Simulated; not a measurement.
# The cost of calculations on AlGeSi

AlGeSi has 3 atoms, and is taken here as neutral and with spin multiplicity 6, which need not be its ground state. A run at the CCSDT(Q)/cc-pVTZ level (111 basis functions) finished in 20 s, on one NVIDIA H100 GPU and 2 threads of an AMD EPYC 7R13 (Zen 3). Every run below took under a minute.

Neighbour distances: Ge–Si 2.30 Å, Al–Ge 2.51 Å, Al–Si 2.46 Å. Single points, computed with an electronic-structure code. Settings: cc-pVTZ (111 functions); unrestricted.

| Method | Energy (hartree) | Correlation energy (hartree) | Dipole (D) | Wall time | Hardware | Notes |
| --- | --- | --- | --- | --- | --- | --- |
| PBE | −2608.23892 | – | – | 1.6 s | 1 × NVIDIA H100 + 2 threads, AMD EPYC 7R13 (Zen 3) |  |
| r²SCAN | −2608.76909 | – | 1.51 | 2.7 s | 1 × NVIDIA H100 + 2 threads, AMD EPYC 7R13 (Zen 3) | also forces |
| HF | −2606.16014 | – | – | 6.5 s | 1 thread, AMD EPYC 7R13 (Zen 3) |  |
| B3LYP | −2608.90257 | – | – | 2.8 s | 1 × NVIDIA H100 + 2 threads, AMD EPYC 7R13 (Zen 3) |  |
| CAM-B3LYP | −2608.93779 | – | – | 2.8 s | 1 × NVIDIA H100 + 2 threads, AMD EPYC 7R13 (Zen 3) |  |
| PBE0 | −2608.33833 | – | 1.41 | 2.1 s | 1 × NVIDIA H100 + 2 threads, AMD EPYC 7R13 (Zen 3) | also forces |
| B2PLYP | −2608.17394 | – | – | 2.3 s | 1 × NVIDIA H100 + 2 threads, AMD EPYC 7R13 (Zen 3) | 24 frozen orbitals |
| RPA@PBE | −2606.53240 | −0.40827 | – | 2.1 s | 1 × NVIDIA H100 + 2 threads, AMD EPYC 7R13 (Zen 3) | 24 frozen orbitals |
| CCSD(T) | −2606.40976 | −0.24963 | – | 9.5 s | 1 × NVIDIA H100 + 2 threads, AMD EPYC 7R13 (Zen 3) | 24 frozen orbitals; also forces |
| CCSDT(Q) | −2606.41292 | −0.25278 | – | 20 s | 1 × NVIDIA H100 + 2 threads, AMD EPYC 7R13 (Zen 3) | 24 frozen orbitals |

No ratio to PBE is drawn for the higher levels, because of different settings or searches for a lower state. CCSDT(Q) lies 3.16 millihartree below CCSD(T).

The CCSDT(Q) run was launched with `dft run in.yaml --threads 2 --pin off --events-out ev --progress --plain --max-ram 16896MiB --backend cuda --devices 0, --max-vram 18GiB`.

Times are wall-clock times, each measured once on a host shared with other jobs, which makes it rough. Other jobs may have used the GPU too. The program was a development build of December 2026, and later builds may differ in speed. Unless noted, its times include a search for a lower state from other starts. The results hold for the settings shown, and need not be converged.
